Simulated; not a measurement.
# Timings for C3H7LiO: HF and r²SCAN

C3H7LiO has 12 atoms, and is taken here as neutral and with spin multiplicity 1. A run at the r²SCAN-D4/def2-SVP level (100 basis functions) needed 1.1 s, on 2 threads of an Intel Xeon Platinum 8488C (Sapphire Rapids). Every run below took under ten seconds.

Neighbour distances include: C–O 1.20 Å, C–C 1.49 to 1.53 Å, Li–O 1.91 Å, Li–C 2.38 Å. Single points, run with an electronic-structure code. Each one ran with 2 threads of an Intel Xeon Platinum 8488C (Sapphire Rapids).
- r²SCAN-D4 (def2-SVP, 100 functions; no search from other starts): 1.1 s; energy −200.94926 hartree
- HF (STO-3G, 32 functions): 0.14 s; energy −197.44225 hartree

No cost ratio is given, since the runs differ in settings.

The r²SCAN-D4/def2-SVP run was launched with `dft run input.yaml --threads 2 --pin off --max-ram 4350MiB --events-out events.jsonl --progress --plain --runs-dir runs`.

Times are wall-clock times, each measured once on a shared host, where other jobs can slow it. The program was a development build of December 2026, and later builds may differ in speed. Unless noted, its times include a search for a lower state from other starts. The results hold for the settings shown, and need not be converged.
